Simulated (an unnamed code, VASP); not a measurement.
# ZrAl: results and run times by method

The system is a crystal of composition ZrAl. A relaxation of cell and atoms at the r²SCAN level (2 atoms, 6×6×6 k mesh) finished in 5.4 min in VASP, with 1 MPI rank on an AMD EPYC 7R13 (Zen 3).

Starting cell: 2 atoms, space group P4/mmm, edges of 2.911, 2.911 and 4.213 Å, angles of 90°, 17.85 Å³ per atom. Relaxation of cell and atoms, run with VASP 6.6.1. Settings: plane waves to 550 eV with PAW (Al, Zr_sv); a 6×6×6 k mesh; no spin polarisation. r²SCAN took 5.4 min with 1 MPI rank on an AMD EPYC 7R13 (Zen 3). Result: relaxed volume 19.29 Å³/atom, no gap.

The time of r²SCAN includes a first relaxation with PBE, which took 67 s. A busy host probably lengthened the run of r²SCAN.

Starting cell: 2 atoms, space group P4/mmm, edges of 2.896, 2.896 and 4.187 Å, angles of 90°, 17.55 Å³ per atom. Relaxation of cell and atoms, computed with the unnamed code. Settings: plane waves to 420 eV with PAW; an 8×8×6 k mesh; no spin polarisation. PBEsol result: relaxed volume 18.74 Å³/atom, no gap.

Each step of the r²SCAN run was launched with `mpirun -np 1 vasp_std > vasp.out`.

Each time is the wall time of a single run on a host shared with other jobs, which makes it rough. The unnamed code was a development build of December 2026. Results belong to these settings; their convergence is not shown here.
